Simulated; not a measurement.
# GaBNH5: results and run times by method

GaBNH5 has 8 atoms, and is taken here as neutral and with spin multiplicity 1. A run at the CCSD(T)/def2-TZVP level (140 basis functions) needed 36 s, on 1 thread of an Arm Neoverse V1. Every run below took under a minute.

Neighbour distances include: Ga–N 2.16 Å, Ga–B 2.33 Å, B–N 1.56 Å, N–H 1.02 Å. Single points, computed with an electronic-structure code. Hardware for each run: 1 thread of an Arm Neoverse V1.

| Method | Basis | Energy (hartree) | Correlation energy (hartree) | HOMO–LUMO gap (eV) | Dipole (D) | Wall time | Notes |
| --- | --- | --- | --- | --- | --- | --- | --- |
| PBE0 | def2-TZVPD (173 functions) | −2007.16813 | – | 5.84 | 2.58 | 8.1 s | also forces |
| CCSD(T) | def2-TZVP (140 functions) | −2005.93999 | −0.59925 | – | – | 36 s | 11 frozen orbitals |

No cost ratio is given, since the runs differ in settings.

The CCSD(T)/def2-TZVP run was launched with `dft run input.yaml --threads 1 --pin off --max-ram 2610MiB --events-out events.jsonl --progress --plain --runs-dir runs`.

Times are wall-clock times, each measured once on a shared host, where other jobs can slow it. The program was a development build of December 2026, and later builds may differ in speed. Unless noted, its times include a search for a lower state from other starts. Results belong to these settings; their convergence is not shown here.
